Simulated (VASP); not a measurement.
# RuCoNi: results and run times by method

The system is a crystal of composition RuCoNi. A run at the r²SCAN level (6 atoms, 10×10×7 k mesh) finished in 13 min in VASP, with 1 MPI rank on an Intel Xeon.

Cell: 6 atoms, space group P6_3/mmc, edges of 3.795, 3.795 and 4.798 Å, angles of 90°, 90° and 60°, 9.97 Å³ per atom. Single points with forces, stress and fields on a grid, computed with VASP 6.6.1. Settings: no spin polarisation. Hardware for each run: 1 MPI rank on an Intel Xeon.

| Method | Basis | k mesh | Gap (eV) | Pressure (GPa) | Largest force (eV/Å) | Wall time | Notes |
| --- | --- | --- | --- | --- | --- | --- | --- |
| PBEsol+U | PAW (Co, Ni, Ru_pv), 600 eV | 6×6×4 | none | 43.7 | 0.005 | 2.7 min | U = 5 eV on Ni |
| r²SCAN | PAW (Co, Ni, Ru_pv), 660 eV | 10×10×7 | none | 61.3 | 0.006 | 13 min |  |

No cost ratio is given, since the runs differ in settings. The time of r²SCAN includes a first step with PBE, which took 4.4 min.

Each step of the r²SCAN run was launched with `mpirun -np 1 vasp_std > vasp.out`.

Times are wall-clock times, each measured once on a shared host, where other jobs can slow it. Results belong to these settings; their convergence is not shown here.
